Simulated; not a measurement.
# C5H11NO at 2 levels of theory: results, times and hardware

C5H11NO (SMILES COCN=C(C)C) has 18 atoms, and is taken here as neutral and with spin multiplicity 1. A run at the r²SCAN-D4/def2-SVP level (153 basis functions) finished in 2.0 s, on 4 threads of an Arm Neoverse V1. Every run below took under ten seconds.

Neighbour distances: C–O 1.40 to 1.41 Å, C–N 1.26 to 1.43 Å, C–C 1.50 to 1.51 Å, C–H 1.09 to 1.11 Å. Single points, run with an electronic-structure code. Each run used 4 threads of an Arm Neoverse V1.
- r²SCAN-D4 (def2-SVP, 153 functions; no search from other starts): 2.0 s; energy −326.66120 hartree
- HF (STO-3G, 46 functions): 0.20 s; energy −320.98688 hartree

No cost ratio is given, since the runs differ in settings.

The r²SCAN-D4/def2-SVP run was launched with `dft run input.yaml --threads 4 --pin off --max-ram 8700MiB --events-out events.jsonl --progress --plain --runs-dir runs`.

Each time is the wall time of a single run on a shared host, where other jobs can slow it. The times of the program are those of a development build of December 2026. Unless noted, its times include a search for a lower state from other starts. The results hold for the settings shown, and need not be converged.
